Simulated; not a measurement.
# The cost of calculations on C2HF2

C2HF2 has 5 atoms, and is taken here as neutral and with spin multiplicity 2. A run at the CCSD(T)/def2-SVP level (61 basis functions) took 17 s, on 1 thread of an AMD EPYC (Zen 3). Every run below took under a minute.

Neighbour distances: C–F 1.30 to 1.34 Å, C–C 1.33 Å, C–H 1.09 Å. Single points, computed with an electronic-structure code. Settings: def2-SVP (61 functions); unrestricted. Hardware for each run: 1 thread of an Arm Neoverse V1.

| Method | Energy (hartree) | Correlation energy (hartree) | Wall time | Notes |
| --- | --- | --- | --- | --- |
| PBE | −275.86996 | – | 2.0 s |  |
| r²SCAN | −276.02043 | – | 4.5 s |  |
| HF | −274.85540 | – | 0.46 s |  |
| B3LYP | −276.14833 | – | 2.1 s |  |
| ωB97M-V | −276.06367 | – | 11 s |  |
| MP2 | −275.43621 | −0.58081 | 0.56 s | 4 frozen orbitals |

No ratio to PBE is drawn for the higher levels, since the runs differ in settings. ⟨S²⟩ of the unrestricted determinant reaches 0.98, against 0.75 for a pure spin state.

Another geometry was used too. Neighbour distances: C–F 1.32 to 1.36 Å, C–C 1.34 Å, C–H 1.10 Å. Single point, run with an electronic-structure code. Settings: def2-SVP (61 functions); unrestricted. CCSD(T) (4 frozen orbitals) took 17 s on 1 thread of an AMD EPYC (Zen 3). Result: energy −275.48493 hartree, correlation energy −0.63147 hartree.

⟨S²⟩ of the unrestricted determinant reaches 1.00, against 0.75 for a pure spin state.

The CCSD(T) run was launched with `dft run input.yaml --threads 1 --pin off --max-ram 2610MiB --events-out events.jsonl --progress --plain --runs-dir runs`.

Times are wall-clock times, each measured once on a shared host, where other jobs can slow it. The program was a development build of December 2026, and later builds may differ in speed. Unless noted, its times include a search for a lower state from other starts. Results belong to these settings; their convergence is not shown here.
